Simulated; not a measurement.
# Timings for CH3MgSi: PBE, CCSD(T) and more

CH3MgSi has 6 atoms, and is taken here as neutral and with spin multiplicity 2. A run at the CCSD(T)/def2-TZVPP level (147 basis functions) took 87 s, on 2 threads of an Arm Neoverse V1. Every run below took under five minutes.

Neighbour distances include: Mg–Si 2.65 Å, Si–C 1.79 Å, Mg–C 2.24 Å, Mg–H 1.70 Å. Single points, run with an electronic-structure code. Settings: def2-TZVPP (147 functions); unrestricted. Hardware for each run: 2 threads of an Arm Neoverse V1.

| Method | Energy (hartree) | Correlation energy (hartree) | Wall time | Notes |
| --- | --- | --- | --- | --- |
| PBE-D4 | −529.08786 | – | 3.3 s |  |
| r²SCAN-D4 | −529.33399 | – | 8.6 s |  |
| B3LYP-D4 | −529.46403 | – | 4.9 s |  |
| PBE0-D4 | −529.13619 | – | 4.8 s |  |
| ωB97M-V | −529.35357 | – | 16 s |  |
| CCSD(T) | −528.61424 | −0.52333 | 87 s | 7 frozen orbitals |

No ratio to PBE-D4 is drawn for the higher levels, because of different settings or searches for a lower state.

The CCSD(T) run was launched with `dft run in.yaml --threads 2 --pin off --events-out ev --progress --plain --max-ram 4352MiB`.

Each time is the wall time of a single run on a shared host, where other jobs can slow it. The times of the program are those of a development build of December 2026. Unless noted, its times include a search for a lower state from other starts. The results hold for the settings shown, and need not be converged.
